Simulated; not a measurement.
# How long does PBE0 take for B2H4O4?

B2H4O4 has 10 atoms, and is taken here with a charge of −1 and with spin multiplicity 2. A run at the PBE0-D4/def2-TZVPD level (270 basis functions) took 31 s, on 2 threads of an AMD EPYC 7R13 (Zen 3).

Neighbour distances: B–O 1.37 to 1.38 Å, B–B 1.73 Å, O–H 0.97 to 0.98 Å. Single points, run with an electronic-structure code. Settings: def2-TZVPD (270 functions); unrestricted; no search from other starts. Each run used 2 threads of an AMD EPYC 7R13 (Zen 3).
- PBE-D4 (started from an earlier run): 20 s; energy −352.97124 hartree
- revPBE-D4 (started from an earlier run): 21 s; energy −353.26430 hartree
- PBE0-D4: 31 s; energy −352.97249 hartree

No ratio to PBE-D4 is drawn for PBE0-D4, since the runs differ in settings. The highest filled level lies above zero in at least one run, where the extra charge is then held only by the finite basis.

The PBE0-D4 run was launched with `dft run in.yaml --threads 2 --pin off --events-out ev --progress --plain --max-ram 32768MiB --backend cpu`.

Times are wall-clock times, each measured once on a shared host, where other jobs can slow it. The times of the program are those of a development build of December 2026. The results hold for the settings shown, and need not be converged.
